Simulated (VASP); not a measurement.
# The cost of calculations on Ta2NS2

The system is a slab of composition Ta2NS2. A run at the r²SCAN level (5 atoms, 12×12×1 k mesh) took 20 min in VASP, with 1 MPI rank on an AMD EPYC (Zen 5).

Cell: 5 atoms, edges of 3.283, 3.283 and 36.371 Å, angles of 90°, 90° and 120°. Single points with forces and stress, computed with VASP 6.6.1. Settings: a 12×12×1 k mesh; no spin polarisation.

| Method | Basis | Gap (eV) | Largest force (eV/Å) | Wall time | Hardware |
| --- | --- | --- | --- | --- | --- |
| PBE-D3(BJ) | PAW (N, S, Ta_pv), 520 eV | none | 0.035 | 3.0 min | 1 MPI rank, Intel Xeon 6975P-C (Granite Rapids) |
| r²SCAN | PAW (N, S, Ta_pv), 580 eV | none | 0.150 | 20 min | 1 MPI rank, AMD EPYC (Zen 5) |

No cost ratio is given, since the runs differ in hardware and settings. The time of r²SCAN includes a first step with PBE, which took 5.3 min.

Each step of the r²SCAN run was launched with `mpirun -np 1 vasp_std > vasp.out`.

Each time is the wall time of a single run on a host shared with other jobs, which makes it rough. Results belong to these settings; their convergence is not shown here.
